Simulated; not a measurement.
# What PBE and HSE06 cost for SrGa63O95

The system is a supercell of composition SrGa63O95. A run at the HSE06 level (159 atoms, 1×1×1 k mesh) took 2.5 min, on one NVIDIA H100 GPU and 4 threads of an AMD EPYC 7R13 (Zen 3), building on an earlier run. Every run below took under five minutes.

Cell: 159 atoms, edges of 12.456, 12.333 and 11.754 Å, angles of 90°, 103.7° and 90°, 11.03 Å³ per atom. Single points with forces, run with an electronic-structure code. Settings: a 1×1×1 k mesh; spin-polarised; total moment held. Each run used one NVIDIA H100 GPU and 4 threads of an AMD EPYC 7R13 (Zen 3).
- PBE (plane waves to 420 eV with PAW (an earlier set); started from an earlier run): 4.0 s; gap 0.64 eV, largest force 0.018 eV/Å, net moment 1.00 μB
- r²SCAN (plane waves to 500 eV with PAW (an earlier set)): 6.8 s; gap 1.14 eV, largest force 0.339 eV/Å, net moment 1.00 μB
- HSE06 (plane waves to 420 eV with PAW (an earlier set); started from an earlier run; also populations, field gradients and analysis of states): 2.5 min; gap 1.72 eV, largest force 0.397 eV/Å, net moment 1.00 μB

No ratio to PBE is drawn for r²SCAN or HSE06, since the runs differ in settings. From PBE to HSE06 the gap goes from 0.64 to 1.72 eV.

Each time is the wall time of a single run on a shared host, where other jobs can slow it. Other jobs may have used the GPU too. The program was a development build of December 2026, and later builds may differ in speed. With spin, its times can include a search for a lower state. Gaps lie between the cell's highest filled and lowest empty level on the k mesh. The results hold for the settings shown, and need not be converged.
